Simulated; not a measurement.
# RbKI2: results and run times by method

The system is a crystal of composition RbKI2. A run at the HSE06 level (4 atoms, 4×4×4 k mesh) needed 3.5 min, on 4 threads of an Arm Neoverse N1. Every run below took under five minutes.

Cell: 4 atoms, space group P4/mmm, edges of 5.318, 5.318 and 7.256 Å, angles of 90°, 51.30 Å³ per atom. Single points with forces, stress and bands on a path, run with an electronic-structure code. Settings: no spin polarisation. Hardware for each run: 4 threads of an Arm Neoverse N1.
- PBE (plane waves to 420 eV with PAW; 6×6×4 mesh): 9.5 s; gap 3.71 eV, pressure −0.3 GPa
- r²SCAN (plane waves to 500 eV with PAW; 6×6×4 mesh; also fields on a grid): 17 s; gap 4.32 eV, pressure −0.6 GPa
- HSE06 (plane waves to 420 eV with PAW; 4×4×4 mesh; also fields on a grid): 3.5 min; gap 4.69 eV, pressure −0.4 GPa

No ratio to PBE is drawn for r²SCAN or HSE06, since the runs differ in settings.

The HSE06 run was launched with `dft run input.yaml --threads 4 --pin off --max-ram 3686MiB --backend cpu --events-out ev --progress --plain --runs-dir out`.

Each time is the wall time of a single run on a host shared with other jobs, which makes it rough. The times of the program are those of a development build of December 2026. Gaps are read on the k mesh, which can miss the band edges. Results belong to these settings; their convergence is not shown here.
